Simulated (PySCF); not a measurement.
Timings for C2H3Cl2FLi: ωB97X and PBE0

C2H3Cl2FLi has 9 atoms, and is taken here with a charge of +1 and with spin multiplicity 1. An NMR calculation at the PBE0/pcSseg-1 level (126 basis functions) needed 16 s in PySCF, on 1 thread of an Arm Neoverse N1. Every run below took under a minute.

Neighbour distances include: C–Cl 1.74 to 1.83 Å, Li–Cl 2.39 Å, C–F 1.41 Å, Li–F 1.84 Å. NMR calculation, run with PySCF 2.14.0 (with in-house routines). Settings: pcSseg-1 (126 functions); density fitting. PBE0 took 16 s on 1 thread of an Arm Neoverse N1. Result: mean C shielding 93.2 ppm, mean H shielding 25.67 ppm, HOMO–LUMO gap 8.06 eV.

The geometry is the same as above. Single point, computed with PySCF 2.14.0 (with in-house routines). Settings: def2-TZVP (199 functions); density fitting. ωB97X-D3(BJ) took 18 s on 1 thread of an Arm Neoverse N1. Result: energy −1105.75952 hartree, HOMO–LUMO gap 12.02 eV.

Each time is the wall time of a single run on a host shared with other jobs, which makes it rough. Results belong to these settings; their convergence is not shown here.
